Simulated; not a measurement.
# How long does r²SCAN take for CH10OSi4?

CH10OSi4 (SMILES [SiH3]C[SiH]1[SiH2]O[SiH2]1) has 16 atoms, and is taken here as neutral and with spin multiplicity 1. A run at the r²SCAN-D4/def2-SVP level (150 basis functions) took 3.9 s, on 2 threads of an Intel Xeon at 2.7 GHz. Every run below took under ten seconds.

Neighbour distances include: Si–Si 2.34 to 2.35 Å, Si–O 1.66 Å, Si–C 1.90 to 1.91 Å, Si–H 1.46 to 1.48 Å. Single points, run with an electronic-structure code. Hardware for each run: 2 threads of an Intel Xeon at 2.7 GHz.

| Method | Basis | Energy (hartree) | Wall time | Notes |
| --- | --- | --- | --- | --- |
| r²SCAN-D4 | def2-SVP (150 functions) | −1276.74456 | 3.9 s | no search from other starts |
| HF | STO-3G (56 functions) | −1259.53848 | 0.45 s |  |

No ratio is drawn from the two times, since the runs differ in settings.

The r²SCAN-D4/def2-SVP run was launched with `dft run input.yaml --threads 2 --pin off --max-ram 5220MiB --events-out events.jsonl --progress --plain --runs-dir runs`.

Times are wall-clock times, each measured once on a host shared with other jobs, which makes it rough. The program was a development build of December 2026, and later builds may differ in speed. Unless noted, its times include a search for a lower state from other starts. Results belong to these settings; their convergence is not shown here.
